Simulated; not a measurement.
# The cost of calculations on MgSi4N2

The system is a crystal of composition MgSi4N2. A run at the r²SCAN level (7 atoms, 10×10×10 k mesh) took 61 s, on 1 thread of an Arm Neoverse V1. Every run below took under five minutes.

Cell: 7 atoms, space group Immm, edges of 5.853 Å, angles of 144.6°, 111.4° and 79.6°, 15.09 Å³ per atom. Single points with forces and stress, computed with an electronic-structure code. Settings: a 10×10×10 k mesh; no spin polarisation. Each run used 1 thread of an Arm Neoverse V1.

| Method | Basis | Gap (eV) | Pressure (GPa) | Largest force (eV/Å) | Wall time | Notes |
| --- | --- | --- | --- | --- | --- | --- |
| PBE | PAW, 420 eV | none | 0.0 | 0.005 | 3.3 min | also bands on a path, DOS, Bader charges, populations and fields on a grid |
| r²SCAN | PAW, 500 eV | none | −2.5 | 0.226 | 61 s |  |

No cost ratio is given, since the runs differ in settings.

The r²SCAN run was launched with `dft run input.yaml --threads 1 --pin off --max-ram 2560MiB --backend cpu --events-out ev --progress --plain --runs-dir out`.

Times are wall-clock times, each measured once on a host shared with other jobs, which makes it rough. The program was a development build of December 2026, and later builds may differ in speed. Results belong to these settings; their convergence is not shown here.
